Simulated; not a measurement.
# Timings for C2H2FSi: PBE, CCSD(T) and more

C2H2FSi (SMILES [CH2+]C#[Si]F) has 6 atoms, and is taken here with a charge of +1 and with spin multiplicity 1. A run at the CCSD(T)/def2-TZVPP level (163 basis functions) needed 23 s, on 2 threads of an Arm Neoverse V2.

Neighbour distances: Si–F 1.56 Å, Si–C 1.87 Å, C–C 1.28 Å, C–H 1.09 to 1.10 Å. Single points, computed with an electronic-structure code. Settings: def2-TZVPP (163 functions). Hardware for each run: 2 threads of an Arm Neoverse V2.
- PBE-D4: 1.4 s; energy −466.12831 hartree
- r²SCAN-D4: 2.7 s; energy −466.34897 hartree
- B3LYP-D4: 1.9 s; energy −466.49538 hartree
- PBE0-D4: 1.6 s; energy −466.14841 hartree, HOMO–LUMO gap 3.93 eV
- ωB97M-V: 5.5 s; energy −466.39389 hartree
- CCSD(T) (8 frozen orbitals): 23 s; energy −465.69552 hartree, correlation energy −0.67957 hartree

On like hardware and at like settings, r²SCAN-D4 took about 2.0 times as long as PBE-D4, ωB97M-V about 4.1 times and CCSD(T) about 17 times.

The CCSD(T) run was launched with `dft run in.yaml --threads 2 --pin off --events-out ev --progress --plain --max-ram 4352MiB`.

Each time is the wall time of a single run on a host shared with other jobs, which makes it rough. The program was a development build of December 2026, and later builds may differ in speed. Unless noted, its times include a search for a lower state from other starts. The results hold for the settings shown, and need not be converged.
